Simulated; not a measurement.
# What PBE and r²SCAN cost for Zr4Ag

The system is a crystal of composition Zr4Ag. A run at the r²SCAN level (5 atoms, 6×6×10 k mesh) took 23 s, on 1 thread of an Intel Xeon 6975P-C (Granite Rapids). Every run below took under five minutes.

Cell: 5 atoms, space group Cmmm, edges of 6.302, 6.302 and 3.200 Å, angles of 90°, 90° and 105.3°, 24.52 Å³ per atom. Single points with forces and stress, run with an electronic-structure code. Settings: a 6×6×10 k mesh; no spin polarisation. Hardware for each run: 1 thread of an Intel Xeon 6975P-C (Granite Rapids).

| Method | Basis | Gap (eV) | Pressure (GPa) | Largest force (eV/Å) | Wall time | Notes |
| --- | --- | --- | --- | --- | --- | --- |
| PBE | PAW, 420 eV | none | 0.0 | 0.002 | 74 s | also bands on a path, DOS, Bader charges, populations and fields on a grid |
| r²SCAN | PAW, 500 eV | none | −0.5 | 0.154 | 23 s |  |

No ratio is drawn from the two times, since the runs differ in settings.

The r²SCAN run was launched with `dft run input.yaml --threads 1 --pin off --max-ram 2560MiB --backend cpu --events-out ev --progress --plain --runs-dir out`.

Each time is the wall time of a single run on a shared host, where other jobs can slow it. The program was a development build of December 2026, and later builds may differ in speed. Results belong to these settings; their convergence is not shown here.
